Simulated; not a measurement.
What r²SCAN and PBE0 cost for C5H6BCl2F

C5H6BCl2F (SMILES C=C(C)C=C(Cl)B(F)Cl) has 15 atoms, and is taken here as neutral and with spin multiplicity 3, which need not be its ground state. A run at the PBE0/def2-SVPD level (245 basis functions) took 16 s, on 4 threads of an Intel Xeon Platinum 8488C (Sapphire Rapids). Every run below took under a minute.

Neighbour distances include: C–Cl 1.76 Å, B–Cl 1.77 Å, B–F 1.33 Å, C–C 1.36 to 1.51 Å. Single point, computed with an electronic-structure code. Settings: def2-SVPD (245 functions); unrestricted. PBE0 took 16 s on 4 threads of an Intel Xeon Platinum 8488C (Sapphire Rapids). Result: energy −1238.04388 hartree.

Another geometry was used too. Neighbour distances include: C–Cl 1.75 Å, B–Cl 1.71 Å, B–F 1.33 Å, C–C 1.34 to 1.50 Å. Single point, computed with an electronic-structure code. Settings: def2-SVP (164 functions); unrestricted; no search from other starts. r²SCAN-D4 took 3.3 s on 4 threads of an Intel Xeon Platinum 8488C (Sapphire Rapids). Result: energy −1238.45931 hartree.

The PBE0/def2-SVPD run was launched with:
    dft run input.yaml --threads 4 --pin off --max-ram 7830MiB --events-out events.jsonl --progress --plain --runs-dir runs

Times are wall-clock times, each measured once on a shared host, where other jobs can slow it. The times of the program are those of a development build of December 2026. Unless noted, its times include a search for a lower state from other starts. The results hold for the settings shown, and need not be converged.
